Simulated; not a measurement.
# Timings for InSn2: PBE, CCSD(T) and more

InSn2 has 3 atoms, and is taken here as neutral and with spin multiplicity 4, which need not be its ground state. A run at the CCSD(T)/def2-SVP level (78 basis functions) finished in 9.5 s, on 4 threads of an Arm Neoverse N1, building on an earlier run. Every run below took under a minute.

Neighbour distances: Sn–Sn 2.97 Å, In–Sn 3.07 Å. Single points, run with an electronic-structure code. Settings: unrestricted; no search from other starts; core potential; started from an earlier run. Hardware for each run: 4 threads of an Arm Neoverse N1.

| Method | Basis | Energy (hartree) | Correlation energy (hartree) | Wall time | Notes |
| --- | --- | --- | --- | --- | --- |
| BLYP-D4 | def2-TZVP (150 functions) | −618.64842 | – | 9.0 s |  |
| PBE-D4 | def2-TZVP (150 functions) | −618.78233 | – | 9.0 s |  |
| r²SCAN-D4 | def2-TZVP (150 functions) | −619.00171 | – | 23 s |  |
| HSE06-D4 | def2-TZVP (150 functions) | −618.78467 | – | 16 s |  |
| LC-ωPBE | def2-TZVP (150 functions) | −618.81445 | – | 13 s |  |
| PBE0-D4 | def2-TZVP (150 functions) | −618.78741 | – | 15 s |  |
| B2PLYP | def2-TZVP (150 functions) | −618.13852 | – | 14 s | 12 frozen orbitals |
| MP2 | def2-TZVP (150 functions) | −616.81541 | −0.85613 | 7.0 s | 12 frozen orbitals |
| RPA@PBE | def2-TZVP (150 functions) | −617.08063 | −1.16780 | 11 s | 12 frozen orbitals |
| CCSD(T) | def2-SVP (78 functions) | −616.21636 | −0.27266 | 9.5 s | 12 frozen orbitals |

No ratio to PBE-D4/def2-TZVP is drawn for the higher levels, because of different settings or a start from an earlier run.

The CCSD(T)/def2-SVP run was launched with `dft run in.yaml --threads 4 --pin off --events-out ev --progress --plain --max-ram 3916MiB`.

Times are wall-clock times, each measured once on a shared host, where other jobs can slow it. The program was a development build of December 2026, and later builds may differ in speed. The results hold for the settings shown, and need not be converged.
